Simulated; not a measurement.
# CH2AlLiO: results and run times by method

CH2AlLiO (SMILES [Li][O][Al+][CH2-]) has 6 atoms, and is taken here as neutral and with spin multiplicity 1. A run at the CCSD(T)/def2-TZVPP level (151 basis functions) took 43 s, on 1 thread of an Intel Xeon at 2.5 GHz (Skylake/Cascade Lake). Every run below took under a minute.

Neighbour distances: Al–O 1.67 Å, Al–C 1.84 Å, Li–O 1.65 Å, C–H 1.09 Å. Single points, computed with an electronic-structure code. Hardware for each run: 1 thread of an Intel Xeon at 2.5 GHz (Skylake/Cascade Lake).
- PBE0 (def2-TZVPD, 155 functions; also forces): 8.1 s; energy −364.28853 hartree, HOMO–LUMO gap 3.03 eV, dipole 8.60 D
- CCSD(T) (def2-TZVPP, 151 functions; 7 frozen orbitals): 43 s; energy −363.88949 hartree, correlation energy −0.56985 hartree

No ratio is drawn from the two times, since the runs differ in settings.

Another geometry was used too. Neighbour distances: Al–O 1.64 Å, Al–C 1.90 Å, Li–O 1.61 Å, C–H 1.11 Å. Single point, run with an electronic-structure code. Settings: def2-SVP (65 functions); no search from other starts. r²SCAN-D4 took 3.3 s on 1 thread of an Intel Xeon at 2.5 GHz (Skylake/Cascade Lake). Result: energy −364.22218 hartree.

The CCSD(T)/def2-TZVPP run was launched with `dft run input.yaml --threads 1 --pin off --max-ram 2610MiB --events-out events.jsonl --progress --plain --runs-dir runs`.

Each time is the wall time of a single run on a host shared with other jobs, which makes it rough. The times of the program are those of a development build of December 2026. Unless noted, its times include a search for a lower state from other starts. The results hold for the settings shown, and need not be converged.
